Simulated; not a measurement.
C3H4CaF2: results and run times by method

C3H4CaF2 has 10 atoms, and is taken here as neutral and with spin multiplicity 1. A run at the r²SCAN-D4/def2-SVP level (114 basis functions) finished in 3.3 s, on 2 threads of an Arm Neoverse V1. Every run below took under ten seconds.

Neighbour distances include: Ca–F 1.85 to 2.45 Å, Ca–C 2.67 to 3.04 Å, C–F 1.38 Å, C–C 1.29 Å. Single points, run with an electronic-structure code. Each one ran with 2 threads of an Arm Neoverse V1.

Method     Basis                     Energy (hartree)  Wall time  Notes
r²SCAN-D4  def2-SVP (114 functions)  −993.42918        3.3 s      no search from other starts
HF         STO-3G (42 functions)     −980.29352        0.24 s

No cost ratio is given, since the runs differ in settings.

The r²SCAN-D4/def2-SVP run was launched with:
    dft run input.yaml --threads 2 --pin off --max-ram 4350MiB --events-out events.jsonl --progress --plain --runs-dir runs

Times are wall-clock times, each measured once on a host shared with other jobs, which makes it rough. The times of the program are those of a development build of December 2026. Unless noted, its times include a search for a lower state from other starts. The results hold for the settings shown, and need not be converged.
